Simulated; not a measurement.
# InSiH5Cl2: results and run times by method

InSiH5Cl2 has 9 atoms, and is taken here as neutral and with spin multiplicity 1. A run at the CCSD(T)/def2-TZVPP level (246 basis functions) took 1.7 min, on 8 threads of an Arm Neoverse V1. Every run below took under five minutes.

Neighbour distances: In–Cl 2.52 Å, Cl–H 1.32 Å, Si–H 1.48 to 1.50 Å. No bond of normal length joins InCl, HCl and SiH4, which come within 2.08 Å. Single points, run with an electronic-structure code. Settings: core potential. Each one ran with 8 threads of an Arm Neoverse V1.

| Method | Basis | Energy (hartree) | Correlation energy (hartree) | HOMO–LUMO gap (eV) | Wall time | Notes |
| --- | --- | --- | --- | --- | --- | --- |
| LDA | def2-TZVPP (246 functions) | −1398.63987 | – | – | 0.90 s |  |
| PBE-D4 | def2-TZVPP (246 functions) | −1402.62193 | – | – | 1.4 s |  |
| B97M-V | def2-TZVPP (246 functions) | −1402.83854 | – | – | 6.5 s |  |
| r²SCAN-D4 | def2-TZVPP (246 functions) | −1403.12851 | – | – | 3.1 s |  |
| B3LYP-D4 | def2-TZVPP (246 functions) | −1403.29576 | – | – | 2.1 s |  |
| PBE0-D4 | def2-TZVPP (246 functions) | −1402.72284 | – | 5.68 | 2.4 s |  |
| ωB97M-V | def2-TZVPP (246 functions) | −1403.00827 | – | – | 6.5 s |  |
| PBE-QIDH | def2-TZVPP (246 functions) | −1402.25614 | – | – | 4.1 s | 19 frozen orbitals |
| MP2 | def2-QZVPP (442 functions) | −1401.26275 | −1.06275 | – | 12 s | 19 frozen orbitals |
| RPA@PBE | def2-TZVPP (246 functions) | −1401.45124 | −1.34965 | – | 3.7 s | 19 frozen orbitals |
| CCSD(T) | def2-TZVPP (246 functions) | −1401.07024 | −0.90624 | – | 1.7 min | 19 frozen orbitals |

With matching settings and hardware, PBE-QIDH/def2-TZVPP took about 3.0 times as long as PBE-D4/def2-TZVPP, RPA@PBE/def2-TZVPP about 2.7 times and CCSD(T)/def2-TZVPP about 76 times. No ratio to PBE-D4/def2-TZVPP is drawn for MP2/def2-QZVPP, since the runs differ in settings.

The CCSD(T)/def2-TZVPP run was launched with `dft run in.yaml --threads 8 --pin off --events-out ev --progress --plain --max-ram 19148MiB`.

Each time is the wall time of a single run on a shared host, where other jobs can slow it. The program was a development build of December 2026, and later builds may differ in speed. Unless noted, its times include a search for a lower state from other starts. The results hold for the settings shown, and need not be converged.
